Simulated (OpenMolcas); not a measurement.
# Timings for C6H10: PBE, B3LYP and more

C6H10 (SMILES C1=CCCCC1) has 16 atoms, and is taken here as neutral and with spin multiplicity 3, which need not be its ground state. A run at the B3LYP/6-31G* level (104 basis functions) took 2.5 min in OpenMolcas, on 1 thread of an Arm Neoverse V1. Every run below took under five minutes.

Neighbour distances: C–C 1.33 to 1.52 Å, C–H 1.09 to 1.10 Å. Single points, run with OpenMolcas 26.06. Settings: 6-31G* (104 functions); unrestricted. Each run used 1 thread of an Arm Neoverse V1.

| Method | Energy (hartree) | Dipole (D) | Wall time |
| --- | --- | --- | --- |
| PBE | −234.14160 | 0.26 | 2.3 min |
| SVWN5 | −232.24395 | 0.33 | 80 s |
| M06-L | −234.43952 | 0.20 | 3.7 min |
| r²SCAN | −234.33140 | 0.21 | 3.9 min |
| HF | −232.88708 | 0.09 | 15 s |
| B3LYP | −234.47878 | 0.21 | 2.5 min |
| M06-2X | −234.35213 | 0.15 | 3.7 min |
| PBE0 | −234.19537 | 0.21 | 2.3 min |

On like hardware and at like settings, r²SCAN took about 1.7 times as long as PBE, and PBE0 about as long. No ratio to PBE is drawn for M06-L, because of possibly different loads on the hosts.

The B3LYP run was launched with `pymolcas test.inp > test.log`.

Times are wall-clock times, each measured once on a host shared with other jobs, which makes it rough. Results belong to these settings; their convergence is not shown here.
